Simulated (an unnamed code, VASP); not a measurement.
# What PBE and HSE06 cost for YZn14O16

The system is a supercell of composition YZn14O16 with a charge of −1 per cell. A run at the HSE06 level (31 atoms, 1×1×1 shifted k mesh) finished in 24 s in the unnamed code, on 8 threads of an Intel Xeon Platinum 8488C (Sapphire Rapids), building on an earlier run.

Cell: 31 atoms, edges of 6.560, 6.560 and 10.588 Å, angles of 90°, 90° and 120°, 12.73 Å³ per atom. Single points with forces, run with the unnamed code. Settings: a 1×1×1 shifted k mesh; no spin polarisation. Each one ran with 8 threads of an Intel Xeon Platinum 8488C (Sapphire Rapids).
- LDA (plane waves to 420 eV with PAW (an earlier set)): 3.8 s; gap 3.12 eV, largest force 0.392 eV/Å
- PBE (plane waves to 550 eV with PAW (an earlier set)): 4.0 s; gap 3.21 eV, largest force 0.017 eV/Å
- r²SCAN (plane waves to 500 eV with PAW (an earlier set)): 4.9 s; gap 3.68 eV, largest force 0.251 eV/Å
- HSE06 (plane waves to 420 eV with PAW (an earlier set); started from an earlier run; also populations and analysis of states): 24 s; gap 4.96 eV, largest force 0.244 eV/Å

No ratio to PBE is drawn for r²SCAN or HSE06, since the runs differ in settings. From LDA to HSE06 the gap goes from 3.12 to 4.96 eV. At one k point in this cell, the results of HSE06 may be off.

Cell: 31 atoms, edges of 6.560, 6.560 and 10.588 Å, angles of 90°, 90° and 120°, 12.73 Å³ per atom. Its atoms' positions may differ from those above. Single point with forces and stress, computed with VASP 6.6.1. Settings: plane waves to 580 eV with PAW (O, Y_sv, Zn); a 1×1×1 k mesh; no spin polarisation; r²SCANh (PRECFOCK = Fast). Result: largest force 0.244 eV/Å.

The HSE06 run was launched with `dft run input.yaml --threads 8 --pin off --max-ram 19783MiB --backend cpu --events-out ev --progress --plain --runs-dir out`.

Times are wall-clock times, each measured once on a shared host, where other jobs can slow it. The unnamed code was a development build of December 2026, and later builds may differ in speed. Gaps lie between the cell's highest filled and lowest empty level on the k mesh. The 1×1×1 mesh is coarse, and a denser one would cost more. The results hold for the settings shown, and need not be converged.
